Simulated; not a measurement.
# How long does CCSD(T) take for LiSi2H3F?

LiSi2H3F has 7 atoms, and is taken here with a charge of −1 and with spin multiplicity 1. A run at the CCSD(T)/def2-TZVPPD level (209 basis functions) took 86 s, on 2 threads of an Arm Neoverse V1. Every run below took under five minutes.

Neighbour distances include: Si–Si 2.08 Å, Li–Si 2.79 to 2.82 Å, Si–H 1.50 Å, F–H 0.95 Å. No bond of normal length joins LiSi2H2 and HF, which come within 2.50 Å. Single points, run with an electronic-structure code. Settings: def2-TZVPPD (209 functions). Each run used 2 threads of an Arm Neoverse V1.

| Method | Energy (hartree) | Correlation energy (hartree) | HOMO–LUMO gap (eV) | Wall time | Notes |
| --- | --- | --- | --- | --- | --- |
| PBE-D4 | −687.78984 | – | – | 3.4 s |  |
| r²SCAN-D4 | −688.09129 | – | – | 7.5 s |  |
| B3LYP-D4 | −688.25708 | – | – | 4.3 s |  |
| PBE0-D4 | −687.83617 | – | 3.45 | 5.5 s |  |
| ωB97M-V | −688.10640 | – | – | 15 s |  |
| CCSD(T) | −687.13791 | −0.64884 | – | 86 s | 11 frozen orbitals |

At the same numerical settings on the same kind of machine, r²SCAN-D4 took about 2.2 times as long as PBE-D4, ωB97M-V about 4.3 times and CCSD(T) about 25 times.

The CCSD(T) run was launched with `dft run in.yaml --threads 2 --pin off --events-out ev --progress --plain --max-ram 4352MiB`.

Times are wall-clock times, each measured once on a shared host, where other jobs can slow it. The program was a development build of December 2026, and later builds may differ in speed. Unless noted, its times include a search for a lower state from other starts. Results belong to these settings; their convergence is not shown here.
